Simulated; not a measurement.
The cost of calculations on AlSiN2HCl

AlSiN2HCl (SMILES [NH][Al]([Cl])[N]=[Si]) has 6 atoms, and is taken here as neutral and with spin multiplicity 2. A run at the CCSD(T)/def2-SVP level (87 basis functions) took 12 s, on 2 threads of an Intel Xeon 6975P-C (Granite Rapids). Every run below took under a minute.

Neighbour distances: Al–Cl 2.11 Å, Si–N 1.58 Å, Al–N 1.77 to 1.79 Å, N–H 1.02 Å. Single points, run with an electronic-structure code. Settings: unrestricted. Each one ran with 2 threads of an Intel Xeon 6975P-C (Granite Rapids).

Method   Basis                       Energy (hartree)  Correlation energy (hartree)  Dipole (D)  Wall time  Notes
PBE0     def2-TZVPD (215 functions)  −1101.84686       –                             2.86        13 s       also forces
MP2      def2-TZVPP (202 functions)  −1100.71509       −0.71383                      –           23 s       17 frozen orbitals
CCSD(T)  def2-SVP (87 functions)     −1100.12859       −0.60997                      –           12 s       17 frozen orbitals

No ratio to PBE0/def2-TZVPD is drawn for MP2/def2-TZVPP or CCSD(T)/def2-SVP, since the runs differ in settings.

Another geometry was used too. Neighbour distances: Al–Cl 2.03 Å, Si–N 1.61 Å, Al–N 1.75 to 1.80 Å, N–H 1.01 Å. Single point, run with an electronic-structure code. Settings: def2-SVP (87 functions); unrestricted; no search from other starts. r²SCAN-D4 took 2.7 s on 2 threads of an Intel Xeon 6975P-C (Granite Rapids). Result: energy −1101.73593 hartree.

The CCSD(T)/def2-SVP run was launched with:
    dft run input.yaml --threads 2 --pin off --max-ram 4350MiB --events-out events.jsonl --progress --plain --runs-dir runs

Times are wall-clock times, each measured once on a host shared with other jobs, which makes it rough. The program was a development build of December 2026, and later builds may differ in speed. Unless noted, its times include a search for a lower state from other starts. The results hold for the settings shown, and need not be converged.
